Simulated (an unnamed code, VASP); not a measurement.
# Timings for Ta9C9: r²SCAN

The system is a slab of composition Ta9C9. A relaxation of the atoms at the r²SCAN+rVV10 level (18 atoms, 16×16×1 k mesh) needed 4.6 min in the unnamed code, on 4 threads of an Intel Xeon Platinum 8488C (Sapphire Rapids).

Starting cell: 18 atoms, edges of 3.150, 3.150 and 31.818 Å, angles of 90°. Relaxation of the atoms, run with the unnamed code. Further output: fields on a grid. Settings: plane waves to 500 eV with PAW (an earlier set); a 16×16×1 k mesh; no spin polarisation. r²SCAN+rVV10 took 4.6 min on 4 threads of an Intel Xeon Platinum 8488C (Sapphire Rapids). Result: no gap.

Another structure of this composition: 18 atoms, edges of 3.165, 3.165 and 31.902 Å, angles of 90°. Single point with forces and stress, computed with VASP 6.6.1. Settings: plane waves to 520 eV with PAW (C, Ta_pv); a 12×12×1 k mesh; no spin polarisation; PBE. Result: no gap, largest force 0.021 eV/Å.

The r²SCAN+rVV10 run was launched with `dft run input.yaml --threads 4 --pin off --max-ram 10240MiB --backend cpu --events-out ev --progress --plain --runs-dir out`.

Times are wall-clock times, each measured once on a shared host, where other jobs can slow it. The unnamed code was a development build of December 2026, and later builds may differ in speed. The results hold for the settings shown, and need not be converged.
